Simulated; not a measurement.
# Ba16Ti16O47 at 2 levels of theory: results, times and hardware

The system is a supercell of composition Ba16Ti16O47. A run at the r²SCAN level (79 atoms, 1×1×1 k mesh) finished in 8.0 s, on one NVIDIA H100 GPU and 4 threads of an AMD EPYC 7R13 (Zen 3). Every run below took under ten seconds.

Cell: 79 atoms, edges of 11.587, 11.587 and 11.270 Å, angles of 60.9°, 60.9° and 58.2°, 13.52 Å³ per atom. Single points with forces, run with an electronic-structure code. Settings: no spin polarisation. Each one ran with one NVIDIA H100 GPU and 4 threads of an AMD EPYC 7R13 (Zen 3).
- PBE (plane waves to 420 eV with PAW (an earlier set); 1×1×1 shifted mesh): 2.9 s; gap 0.09 eV, largest force 0.104 eV/Å
- r²SCAN (plane waves to 500 eV with PAW (an earlier set); 1×1×1 mesh): 8.0 s; gap 0.10 eV, largest force 0.137 eV/Å

No cost ratio is given, since the runs differ in settings.

Each time is the wall time of a single run on a host shared with other jobs, which makes it rough. Other jobs may have used the GPU too. The program was a development build of December 2026, and later builds may differ in speed. Gaps lie between the cell's highest filled and lowest empty level on the k mesh. Results belong to these settings; their convergence is not shown here.
